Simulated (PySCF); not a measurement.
# C7H5PS: results and run times by method

C7H5PS (SMILES C#Cc1pcsc1C=C) has 14 atoms, and is taken here as neutral and with spin multiplicity 1. An NMR calculation at the PBE0/pcSseg-1 level (192 basis functions) took 34 s in PySCF, on 1 thread of an Arm Neoverse V1. Every run below took under a minute.

Neighbour distances: C–S 1.71 to 1.73 Å, C–P 1.70 to 1.78 Å, C–C 1.20 to 1.44 Å, C–H 1.05 to 1.08 Å. NMR calculations, computed with PySCF 2.14.0 (with in-house routines). Settings: pcSseg-1 (192 functions); density fitting. Each one ran with 1 thread of an Arm Neoverse V1.

| Method | Mean C shielding (ppm) | Mean H shielding (ppm) | HOMO–LUMO gap (eV) | Wall time | Notes |
| --- | --- | --- | --- | --- | --- |
| OLYP | 57.7 | 25.31 | 3.02 | 16 s | continuum solvent, tetrahydrofuran |
| PBE0 | 54.5 | 25.36 | 4.66 | 34 s | also field gradients and a triplet excitation |

No cost ratio is given, since the runs differ in settings.

Each time is the wall time of a single run on a host shared with other jobs, which makes it rough. Results belong to these settings; their convergence is not shown here.
